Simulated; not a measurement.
# RuSi23O48: results and run times by method

The system is a supercell of composition RuSi23O48 with a charge of −1 per cell. A run at the HSE06 level (72 atoms, 1×1×1 k mesh) finished in 32 s, on one NVIDIA H100 GPU and 4 threads of an AMD EPYC 7R13 (Zen 3), building on an earlier run. Every run below took under a minute.

Cell: 72 atoms, edges of 10.042, 10.042 and 11.019 Å, angles of 90°, 90° and 120°, 13.36 Å³ per atom. Single points with forces, computed with an electronic-structure code. Settings: spin-polarised; total moment held. Each run used one NVIDIA H100 GPU and 4 threads of an AMD EPYC 7R13 (Zen 3).

| Method | Basis | k mesh | Gap (eV) | Largest force (eV/Å) | Net moment (μB) | Wall time | Notes |
| --- | --- | --- | --- | --- | --- | --- | --- |
| PBE | PAW (an earlier set), 420 eV | 2×2×2 shifted | 0.78 | 0.022 | 1.00 | 14 s | started from an earlier run; also populations, field gradients and analysis of states |
| r²SCAN | PAW (an earlier set), 500 eV | 1×1×1 | 1.20 | 0.544 | 1.00 | 5.4 s |  |
| HSE06 | PAW (an earlier set), 420 eV | 1×1×1 | 2.81 | 0.697 | 1.00 | 32 s | started from an earlier run; also populations, field gradients and analysis of states |

No ratio to PBE is drawn for r²SCAN or HSE06, since the runs differ in settings.

Times are wall-clock times, each measured once on a host shared with other jobs, which makes it rough. Other jobs may have used the GPU too. The times of the program are those of a development build of December 2026. With spin, its times can include a search for a lower state. Gaps lie between the cell's highest filled and lowest empty level on the k mesh. The 1×1×1 mesh is coarse, and a denser one would cost more. Results belong to these settings; their convergence is not shown here.
